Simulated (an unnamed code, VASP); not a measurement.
# Timings for CaSnCl6: PBEsol and r²SCAN

The system is a crystal of composition CaSnCl6. A relaxation of cell and atoms at the r²SCAN+rVV10 level (8 atoms, 4×4×4 k mesh) took 4.0 min in the unnamed code, on 4 threads of an Intel Xeon at 2.5 GHz (Skylake/Cascade Lake).

Starting cell: 8 atoms, space group R-3m, edges of 7.448 Å, angles of 111.1°, 37.19 Å³ per atom. Relaxation of cell and atoms, run with the unnamed code. Settings: plane waves to 500 eV with PAW; a 4×4×4 k mesh; no spin polarisation. r²SCAN+rVV10 took 4.0 min on 4 threads of an Intel Xeon at 2.5 GHz (Skylake/Cascade Lake). Result: relaxed volume 33.66 Å³/atom, gap 3.06 eV.

The cell is the same as at the start above. Single point with forces and stress, run with VASP 6.6.1. Settings: plane waves to 520 eV with PAW (Ca_sv, Cl, Sn_d); a 4×4×4 k mesh; no spin polarisation; PBEsol. Result: gap 2.67 eV, pressure 0.0 GPa, largest force 0.015 eV/Å.

A busy host probably lengthened the run of PBEsol.

The r²SCAN+rVV10 run was launched with `dft run input.yaml --threads 4 --pin off --max-ram 4608MiB --backend cpu --events-out ev --progress --plain --runs-dir out`.

Each time is the wall time of a single run on a shared host, where other jobs can slow it. The unnamed code was a development build of December 2026, and later builds may differ in speed. Gaps are read on the k mesh, which can miss the band edges. Results belong to these settings; their convergence is not shown here.
